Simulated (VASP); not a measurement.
# NaNiO2: results and run times by method

The system is a crystal of composition NaNiO2. A run at the r²SCAN level (8 atoms, 9×9×4 k mesh) needed 22 min in VASP, with 1 MPI rank on an AMD EPYC (Zen 5).

Cell: 8 atoms, space group P6_3/mmc, edges of 2.999, 2.999 and 10.679 Å, angles of 90°, 90° and 120°, 10.40 Å³ per atom. Single points with forces and stress, computed with VASP 6.6.1.

| Method | Basis | k mesh | Gap (eV) | Pressure (GPa) | Largest force (eV/Å) | Net moment (μB) | Wall time | Hardware | Notes |
| --- | --- | --- | --- | --- | --- | --- | --- | --- | --- |
| PBE+U | PAW (Na_pv, Ni, O), 600 eV | 12×12×4 | none | −7.8 | 0.773 | – | 2.0 min | 1 MPI rank, Intel Xeon Platinum 8488C (Sapphire Rapids) | U = 6.2 eV on Ni; no spin polarisation |
| r²SCAN | PAW (Na_pv, Ni, O), 660 eV | 9×9×4 | none | −9.6 | 0.569 | 2.00 | 22 min | 1 MPI rank, AMD EPYC (Zen 5) | spin-polarised; also populations and fields on a grid |

No ratio is drawn from the two times, since the runs differ in hardware and settings. The forces show that the atoms are well away from equilibrium. The time of r²SCAN includes a first step with PBE, which took 5.0 min.

Each step of the r²SCAN run was launched with `mpirun -np 1 vasp_std > vasp.out`.

Each time is the wall time of a single run on a host shared with other jobs, which makes it rough. Results belong to these settings; their convergence is not shown here.
